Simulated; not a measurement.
What r²SCAN and CCSD(T) cost for C6H7B

C6H7B (SMILES BC(=C)C=CC#C) has 14 atoms, and is taken here as neutral and with spin multiplicity 1. A run at the CCSD(T)/def2-SVP level (133 basis functions) took 26 s, on 2 threads of an Intel Xeon Platinum 8488C (Sapphire Rapids). Every run below took under a minute.

Neighbour distances: C–C 1.23 to 1.45 Å, B–C 1.62 Å, C–H 1.08 to 1.10 Å, B–H 1.22 Å. Single points, run with an electronic-structure code. Each run used 2 threads of an Intel Xeon Platinum 8488C (Sapphire Rapids).

Method   Basis                       Energy (hartree)  Correlation energy (hartree)  Wall time  Notes
MP2      def2-TZVPP (315 functions)  −256.97494        −1.05428                      14 s       7 frozen orbitals
CCSD(T)  def2-SVP (133 functions)    −256.60722        −0.96896                      26 s       7 frozen orbitals

No cost ratio is given, since the runs differ in settings.

Another geometry was used too. Neighbour distances: C–C 1.20 to 1.46 Å, B–C 1.55 Å, C–H 1.05 to 1.08 Å, B–H 1.17 Å. Single point, run with an electronic-structure code. Settings: def2-SVP (133 functions); no search from other starts. r²SCAN-D4 took 2.1 s on 2 threads of an Intel Xeon Platinum 8488C (Sapphire Rapids). Result: energy −257.20853 hartree, HOMO–LUMO gap 2.99 eV.

The CCSD(T)/def2-SVP run was launched with:
    dft run input.yaml --threads 2 --pin off --max-ram 5220MiB --events-out events.jsonl --progress --plain --runs-dir runs

Each time is the wall time of a single run on a shared host, where other jobs can slow it. The times of the program are those of a development build of December 2026. Unless noted, its times include a search for a lower state from other starts. The results hold for the settings shown, and need not be converged.
